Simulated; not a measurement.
# What PBE and HSE06 cost for InSb2Se4Br

The system is a crystal of composition InSb2Se4Br. A run at the HSE06 level (16 atoms, 4×4×2 k mesh) took 6.8 min, on one NVIDIA H100 GPU and 2 threads of an AMD EPYC 7R13 (Zen 3).

Cell: 16 atoms, space group C2/m, edges of 10.652, 10.652 and 12.057 Å, angles of 118.1°, 118.1° and 21.7°, 27.70 Å³ per atom. Single points with forces, stress and bands on a path, computed with an electronic-structure code. Settings: no spin polarisation. Hardware for each run: one NVIDIA H100 GPU and 2 threads of an AMD EPYC 7R13 (Zen 3).
- PBE (plane waves to 420 eV with PAW; 6×6×4 mesh; also fields on a grid): 21 s; gap 1.06 eV, pressure 2.3 GPa, largest force 0.295 eV/Å
- r²SCAN (plane waves to 500 eV with PAW; 6×6×4 mesh): 21 s; gap 1.32 eV, pressure 0.9 GPa, largest force 0.039 eV/Å
- HSE06 (plane waves to 420 eV with PAW; 4×4×2 mesh; also fields on a grid): 6.8 min; gap 1.60 eV, pressure 0.2 GPa, largest force 0.215 eV/Å
- PBE0 (plane waves to 420 eV with PAW; 4×4×2 mesh): 6.8 min; gap 2.20 eV, pressure 0.2 GPa, largest force 0.253 eV/Å

No ratio to PBE is drawn for r²SCAN, HSE06 or PBE0, since the runs differ in settings.

Starting cell: 16 atoms, space group C2/m, edges of 10.536, 10.536 and 11.850 Å, angles of 117.9°, 117.9° and 21.9°, 27.01 Å³ per atom. Relaxation of cell and atoms, computed with an electronic-structure code. Settings: plane waves to 500 eV with PAW; a 6×6×2 k mesh; no spin polarisation. r²SCAN+rVV10 took 59 s on one NVIDIA H100 GPU and 2 threads of an AMD EPYC 7R13 (Zen 3). Result: relaxed volume 27.70 Å³/atom, gap 1.30 eV.

Each time is the wall time of a single run on a host shared with other jobs, which makes it rough. Other jobs may have used the GPU too. The program was a development build of December 2026, and later builds may differ in speed. Gaps are read on the k mesh, which can miss the band edges. The results hold for the settings shown, and need not be converged.
